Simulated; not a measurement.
# SnSi2H4F at 2 levels of theory: results, times and hardware

SnSi2H4F has 8 atoms, and is taken here with a charge of +1 and with spin multiplicity 1. A run at the r²SCAN-D4/def2-SVP level (96 basis functions) needed 6.3 s, on 1 thread of an Arm Neoverse N1.

Neighbour distances: Sn–Si 2.78 Å, Sn–F 2.10 Å, Si–Si 2.39 Å, Si–H 1.47 to 1.50 Å. No bond of normal length joins SnSi2H3F and H, which come within 1.86 Å. Single points, computed with an electronic-structure code. Each run used 1 thread of an Arm Neoverse N1.

| Method | Basis | Energy (hartree) | HOMO–LUMO gap (eV) | Wall time | Notes |
| --- | --- | --- | --- | --- | --- |
| r²SCAN-D4 | def2-SVP (96 functions) | −894.94340 | 2.48 | 6.3 s | no search from other starts; core potential |
| HF | STO-3G (54 functions) | −6634.56400 | – | 1.4 s |  |

No ratio is drawn from the two times, since the runs differ in settings.

The r²SCAN-D4/def2-SVP run was launched with `dft run input.yaml --threads 1 --pin off --max-ram 2610MiB --events-out events.jsonl --progress --plain --runs-dir runs`.

Each time is the wall time of a single run on a host shared with other jobs, which makes it rough. The program was a development build of December 2026, and later builds may differ in speed. Unless noted, its times include a search for a lower state from other starts. The results hold for the settings shown, and need not be converged.
